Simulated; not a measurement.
# CH7GeSi: results and run times by method

CH7GeSi (SMILES C[SiH2][GeH2]) has 10 atoms, and is taken here as neutral and with spin multiplicity 2. A run at the CCSD(T)/def2-SVP level (99 basis functions) needed 20 s, on 2 threads of an Arm Neoverse V1. Every run below took under a minute.

Neighbour distances include: Ge–Si 2.39 Å, Si–C 1.89 Å, Ge–H 1.55 Å, Si–H 1.49 Å. Single points, computed with an electronic-structure code. Settings: unrestricted. Hardware for each run: 2 threads of an Arm Neoverse V1.

| Method | Basis | Energy (hartree) | Correlation energy (hartree) | Dipole (D) | Wall time | Notes |
| --- | --- | --- | --- | --- | --- | --- |
| PBE0 | def2-TZVPD (197 functions) | −2408.36560 | – | 1.05 | 9.3 s | also forces |
| MP2 | def2-TZVPP (219 functions) | −2406.79702 | −0.54895 | – | 6.3 s | 15 frozen orbitals |
| CCSD(T) | def2-SVP (99 functions) | −2406.36194 | −0.52549 | – | 20 s | 15 frozen orbitals |

No ratio to PBE0/def2-TZVPD is drawn for MP2/def2-TZVPP or CCSD(T)/def2-SVP, since the runs differ in settings.

Another geometry was used too. Neighbour distances include: Ge–Si 2.40 Å, Si–C 1.90 Å, Ge–H 1.57 Å, Si–H 1.47 Å. Single point, run with an electronic-structure code. Settings: def2-SVP (99 functions); unrestricted; no search from other starts. r²SCAN-D4 took 3.6 s on 2 threads of an Arm Neoverse V1. Result: energy −2408.32985 hartree.

The CCSD(T)/def2-SVP run was launched with `dft run input.yaml --threads 2 --pin off --max-ram 4350MiB --events-out events.jsonl --progress --plain --runs-dir runs`.

Each time is the wall time of a single run on a host shared with other jobs, which makes it rough. The program was a development build of December 2026, and later builds may differ in speed. Unless noted, its times include a search for a lower state from other starts. Results belong to these settings; their convergence is not shown here.
